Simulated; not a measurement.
Mo2O2 at 3 levels of theory: results, times and hardware

Mo2O2 has 4 atoms, and is taken here as neutral and with spin multiplicity 3, which need not be its ground state. A run at the PBE0-D4/def2-TZVP level (142 basis functions) needed 15 s, on 4 threads of an Arm Neoverse V2. Every run below took under a minute.

Neighbour distances: Mo–Mo 2.84 Å, Mo–O 1.81 to 1.97 Å. Single points, computed with an electronic-structure code. Settings: def2-TZVP (142 functions); unrestricted; no search from other starts; core potential. Each run used 4 threads of an Arm Neoverse V2.

Method     Energy (hartree)  Wall time  Notes
PBE-D4     −286.79311        3.2 s      started from an earlier run
r²SCAN-D4  −286.89205        8.0 s      started from an earlier run
PBE0-D4    −286.69151        15 s

No ratio to PBE-D4 is drawn for r²SCAN-D4 or PBE0-D4, because of different settings or a start from an earlier run. ⟨S²⟩ of the unrestricted determinant reaches 4.80, against 2.00 for a pure spin state.

The PBE0-D4 run was launched with:
    dft run in.yaml --threads 4 --pin off --events-out ev --progress --plain --max-ram 3916MiB

Times are wall-clock times, each measured once on a host shared with other jobs, which makes it rough. The times of the program are those of a development build of December 2026. The results hold for the settings shown, and need not be converged.
